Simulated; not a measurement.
# How long does r²SCAN take for CH4GaIn?

CH4GaIn has 7 atoms, and is taken here as neutral and with spin multiplicity 1. A run at the r²SCAN-D4/def2-SVP level (92 basis functions) took 1.8 s, on 2 threads of an Arm Neoverse V1. Every run below took under ten seconds.

Neighbour distances: In–C 2.21 Å, C–H 1.11 Å. No bond of normal length joins CH2In, Ga, H and H, which come within 2.21 Å. Single points, computed with an electronic-structure code. Each run used 2 threads of an Arm Neoverse V1.
- r²SCAN-D4 (def2-SVP, 92 functions; no search from other starts; core potential): 1.8 s; energy −2155.09779 hartree
- HF (STO-3G, 54 functions): 3.6 s; energy −7623.12331 hartree

No cost ratio is given, since the runs differ in settings.

The r²SCAN-D4/def2-SVP run was launched with `dft run input.yaml --threads 2 --pin off --max-ram 4350MiB --events-out events.jsonl --progress --plain --runs-dir runs`.

Times are wall-clock times, each measured once on a shared host, where other jobs can slow it. The times of the program are those of a development build of December 2026. Unless noted, its times include a search for a lower state from other starts. The results hold for the settings shown, and need not be converged.
